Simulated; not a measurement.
What PBE and r²SCAN cost for ScCuO2

The system is a crystal of composition ScCuO2. A run at the r²SCAN level (8 atoms, 8×6×4 k mesh) needed 23 s, on 2 threads of an Arm Neoverse V1. Every run below took under a minute.

Cell: 8 atoms, space group Pmmn, edges of 3.270, 3.801 and 7.463 Å, angles of 90°, 11.59 Å³ per atom. Single points with forces, stress and bands on a path, computed with an electronic-structure code. Settings: an 8×6×4 k mesh; no spin polarisation. Hardware for each run: 2 threads of an Arm Neoverse V1.

Method  Basis        Gap (eV)  Pressure (GPa)  Largest force (eV/Å)  Wall time
PBE     PAW, 420 eV  1.11      3.8             0.066                 9.6 s
r²SCAN  PAW, 500 eV  1.39      0.0             0.003                 23 s

No ratio is drawn from the two times, since the runs differ in settings.

The r²SCAN run was launched with:
    dft run input.yaml --threads 2 --pin off --max-ram 3686MiB --backend cpu --events-out ev --progress --plain --runs-dir out

Each time is the wall time of a single run on a host shared with other jobs, which makes it rough. The times of the program are those of a development build of December 2026. Gaps are read on the k mesh, which can miss the band edges. Results belong to these settings; their convergence is not shown here.
